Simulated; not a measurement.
# How long does r²SCAN take for MgW?

The system is a crystal of composition MgW. A run at the r²SCAN level (2 atoms, 18×18×10 k mesh) needed 63 s, on 1 thread of an Intel Xeon Platinum 8488C (Sapphire Rapids). Every run below took under five minutes.

Cell: 2 atoms, space group Cmmm, edges of 2.723, 2.723 and 4.739 Å, angles of 90°, 90° and 103.3°, 17.10 Å³ per atom. Single points with forces, stress, bands on a path, DOS, Bader charges, populations and fields on a grid, computed with an electronic-structure code. Settings: an 18×18×10 k mesh; no spin polarisation. Each one ran with 1 thread of an Intel Xeon Platinum 8488C (Sapphire Rapids).
- PBE (plane waves to 420 eV with PAW): 41 s; no gap, pressure 0.0 GPa
- r²SCAN (plane waves to 500 eV with PAW): 63 s; no gap, pressure −2.1 GPa

No ratio is drawn from the two times, since the runs differ in settings.

Starting cell: 2 atoms, space group P4/mmm, edges of 2.685, 2.685 and 4.655 Å, angles of 90°, 16.78 Å³ per atom. Relaxation of cell and atoms, run with an electronic-structure code. Settings: plane waves to 500 eV with PAW; a 20×20×12 k mesh; no spin polarisation. r²SCAN took 82 s on 1 thread of a virtual AMD Turin (Zen 5). Result: relaxed volume 16.88 Å³/atom, no gap.

The r²SCAN (single point) run was launched with `dft run input.yaml --threads 1 --pin off --max-ram 2560MiB --backend cpu --events-out ev --progress --plain --runs-dir out`.

Times are wall-clock times, each measured once on a shared host, where other jobs can slow it. The program was a development build of December 2026, and later builds may differ in speed. The results hold for the settings shown, and need not be converged.
